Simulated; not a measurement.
# How long does CCSD(T) take for AgSnSiH4?

AgSnSiH4 (SMILES [Ag][SiH2][SnH2]) has 7 atoms, and is taken here as neutral and with spin multiplicity 2. A run at the CCSD(T)/def2-SVP level (95 basis functions) took 39 s, on 2 threads of an Intel Xeon at 2.7 GHz. Every run below took under a minute.

Neighbour distances: Sn–Si 2.58 Å, Ag–Si 2.39 Å, Sn–H 1.75 Å, Si–H 1.51 Å. Single points, run with an electronic-structure code. Settings: unrestricted; core potential. Hardware for each run: 2 threads of an Intel Xeon at 2.7 GHz.

| Method | Basis | Energy (hartree) | Correlation energy (hartree) | Dipole (D) | Wall time | Notes |
| --- | --- | --- | --- | --- | --- | --- |
| PBE0 | def2-TZVPD (175 functions) | −653.04709 | – | 2.65 | 11 s | also forces |
| MP2 | def2-TZVPP (204 functions) | −651.83664 | −1.12796 | – | 14 s | 9 frozen orbitals |
| CCSD(T) | def2-SVP (95 functions) | −651.15589 | −0.59056 | – | 39 s | 9 frozen orbitals |

No ratio to PBE0/def2-TZVPD is drawn for MP2/def2-TZVPP or CCSD(T)/def2-SVP, since the runs differ in settings.

The CCSD(T)/def2-SVP run was launched with `dft run input.yaml --threads 2 --pin off --max-ram 4350MiB --events-out events.jsonl --progress --plain --runs-dir runs`.

Each time is the wall time of a single run on a shared host, where other jobs can slow it. The times of the program are those of a development build of December 2026. Unless noted, its times include a search for a lower state from other starts. The results hold for the settings shown, and need not be converged.
